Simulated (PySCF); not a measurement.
# C4H8BFO3 at 2 levels of theory: results, times and hardware

C4H8BFO3 (SMILES OB(O)C1CCOC1F) has 17 atoms, and is taken here as neutral and with spin multiplicity 1. A run at the PBE0/def2-SVP level (166 basis functions) finished in 19 s in PySCF, on 1 thread of an Arm Neoverse N1. Every run below took under a minute.

Neighbour distances include: C–F 1.40 Å, C–O 1.37 to 1.42 Å, B–O 1.35 Å, C–C 1.53 to 1.54 Å. NMR calculation, computed with PySCF 2.14.0 (with in-house routines). Settings: pcSseg-1 (193 functions); density fitting; continuum solvent, chloroform. mPW1PW91 took 47 s on 1 thread of an Arm Neoverse N1. Result: mean C shielding 119.7 ppm, mean H shielding 28.05 ppm, HOMO–LUMO gap 9.14 eV.

The geometry is the same as above. Single point, computed with PySCF 2.14.0 (with in-house routines). Settings: def2-SVP (166 functions); density fitting; continuum solvent, chloroform. PBE0 took 19 s on 1 thread of an Arm Neoverse N1. Result: energy −506.80185 hartree, HOMO–LUMO gap 9.35 eV, dipole 5.63 D.

Times are wall-clock times, each measured once on a shared host, where other jobs can slow it. Results belong to these settings; their convergence is not shown here.
